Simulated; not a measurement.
What LDA and CCSD(T) cost for CH5GeNSe

CH5GeNSe (SMILES [NH2][GeH2][CH]=[Se]) has 9 atoms, and is taken here as neutral and with spin multiplicity 1. A run at the CCSD(T)/def2-TZVPP level (228 basis functions) needed 53 s, on 4 threads of an AMD EPYC 9R45 (Zen 5). Every run below took under a minute.

Neighbour distances include: C–Se 1.75 Å, Ge–N 1.83 Å, Ge–C 1.97 Å, Ge–H 1.54 Å. Single points, computed with an electronic-structure code. Each one ran with 4 threads of an AMD EPYC 9R45 (Zen 5).

Method        Basis                       Energy (hartree)  Correlation energy (hartree)  HOMO–LUMO gap (eV)  Dipole (D)  Wall time  Notes
LDA           def2-TZVPP (228 functions)  −4567.02043       –                             1.33                –           0.60 s
BLYP-D4       def2-TZVPP (228 functions)  −4574.50532       –                             1.39                –           0.90 s
B97M-V        def2-TZVPP (228 functions)  −4573.60076       –                             1.88                –           2.8 s
r²SCAN-D4     def2-TZVPP (228 functions)  −4574.36049       –                             1.64                0.66        1.4 s      also forces
CAM-B3LYP-D4  def2-TZVPP (228 functions)  −4574.63510       –                             5.78                –           1.4 s
HSE06-D4      def2-TZVPP (228 functions)  −4573.77794       –                             2.59                –           1.4 s
PBE0-D4       def2-TZVPP (228 functions)  −4573.77990       –                             3.36                –           1.2 s
PBE-QIDH      def2-TZVPP (228 functions)  −4573.11760       –                             –                   –           2.2 s      20 frozen orbitals
MP2           def2-QZVPP (442 functions)  −4572.04077       −1.49781                      –                   –           9.5 s      20 frozen orbitals
RPA@PBE       def2-TZVPP (228 functions)  −4571.80089       −1.42042                      –                   –           2.2 s      20 frozen orbitals
CCSD(T)       def2-TZVPP (228 functions)  −4571.41669       −0.96737                      –                   –           53 s       20 frozen orbitals

With matching settings and hardware, PBE-QIDH/def2-TZVPP took about 0.82 times as long as B97M-V/def2-TZVPP, RPA@PBE/def2-TZVPP about 0.80 times and CCSD(T)/def2-TZVPP about 19 times. A ratio under one can come from fewer iterations or a quieter host. No ratio to B97M-V/def2-TZVPP is drawn for MP2/def2-QZVPP, since the runs differ in settings.

The CCSD(T)/def2-TZVPP run was launched with:
    dft run in.yaml --threads 4 --pin off --events-out ev --progress --plain --max-ram 10444MiB

Times are wall-clock times, each measured once on a shared host, where other jobs can slow it. The program was a development build of December 2026, and later builds may differ in speed. Unless noted, its times include a search for a lower state from other starts. The results hold for the settings shown, and need not be converged.
